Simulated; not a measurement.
# Timings for C5H4O3: PBE, CCSD(T) and more

C5H4O3 has 12 atoms, and is taken here with a charge of +1 and with spin multiplicity 2. A run at the CCSD(T)/def2-TZVPP level (304 basis functions) finished in 33 s, on one NVIDIA H100 GPU and 2 threads of an AMD EPYC 7R13 (Zen 3).

Neighbour distances: C–O 1.20 to 1.36 Å, C–C 1.36 to 1.46 Å, O–H 0.97 Å, C–H 1.08 Å. Single points, run with an electronic-structure code. Settings: unrestricted. Each run used one NVIDIA H100 GPU and 2 threads of an AMD EPYC 7R13 (Zen 3).

| Method | Basis | Energy (hartree) | Correlation energy (hartree) | Wall time | Notes |
| --- | --- | --- | --- | --- | --- |
| PBE-D4 | def2-TZVPP (304 functions) | −417.98337 | – | 7.5 s |  |
| r²SCAN-D4 | def2-TZVPP (304 functions) | −418.22986 | – | 7.0 s |  |
| B3LYP-D4 | def2-TZVPP (304 functions) | −418.45323 | – | 6.5 s |  |
| PBE0-D4 | def2-TZVPP (304 functions) | −417.98253 | – | 6.5 s |  |
| ωB97M-V | def2-TZVPP (304 functions) | −418.31075 | – | 8.5 s |  |
| B2PLYP | def2-TZVPP (304 functions) | −418.12840 | – | 6.0 s | 8 frozen orbitals |
| MP2 | def2-QZVPP (576 functions) | −417.64877 | −1.50524 | 12 s | 8 frozen orbitals |
| CCSD(T) | def2-TZVPP (304 functions) | −417.62566 | −1.50002 | 33 s | 8 frozen orbitals |

No ratio to PBE-D4/def2-TZVPP is drawn for the higher levels, because of different settings or searches for a lower state. ⟨S²⟩ of the unrestricted determinant reaches 0.91, against 0.75 for a pure spin state.

The CCSD(T)/def2-TZVPP run was launched with `dft run in.yaml --threads 2 --pin off --events-out ev --progress --plain --max-ram 32768MiB --backend cuda --devices 0, --max-vram 18GiB`.

Each time is the wall time of a single run on a shared host, where other jobs can slow it. Other jobs may have used the GPU too. The program was a development build of December 2026, and later builds may differ in speed. Unless noted, its times include a search for a lower state from other starts. The results hold for the settings shown, and need not be converged.
